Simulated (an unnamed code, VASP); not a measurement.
# How long does r²SCAN take for RhSb?

The system is a crystal of composition RhSb. A relaxation of cell and atoms at the r²SCAN level (2 atoms, 6×6×6 k mesh) finished in 2.4 min in VASP, with 1 MPI rank on an Intel Xeon Platinum 8375C (Ice Lake).

Starting cell: 2 atoms, space group Pm-3m, edges of 3.181 Å, angles of 90°, 16.10 Å³ per atom. Relaxation of cell and atoms, run with VASP 6.6.1. Settings: plane waves to 550 eV with PAW (Rh_pv, Sb); a 6×6×6 k mesh; no spin polarisation. r²SCAN took 2.4 min with 1 MPI rank on an Intel Xeon Platinum 8375C (Ice Lake). Result: relaxed volume 17.87 Å³/atom, no gap.

The time of r²SCAN includes a first relaxation with PBE, which took 51 s.

Starting cell: 2 atoms, space group P4/mmm, edges of 3.107, 3.107 and 4.393 Å, angles of 90°, 21.20 Å³ per atom. Relaxation of cell and atoms, run with the unnamed code. Settings: plane waves to 420 eV with PAW; a 6×6×4 k mesh; no spin polarisation. PBE result: relaxed volume 18.11 Å³/atom, no gap.

Each step of the r²SCAN run was launched with `mpirun -np 1 vasp_std > vasp.out`.

Times are wall-clock times, each measured once on a host shared with other jobs, which makes it rough. The unnamed code was a development build of December 2026. The results hold for the settings shown, and need not be converged.
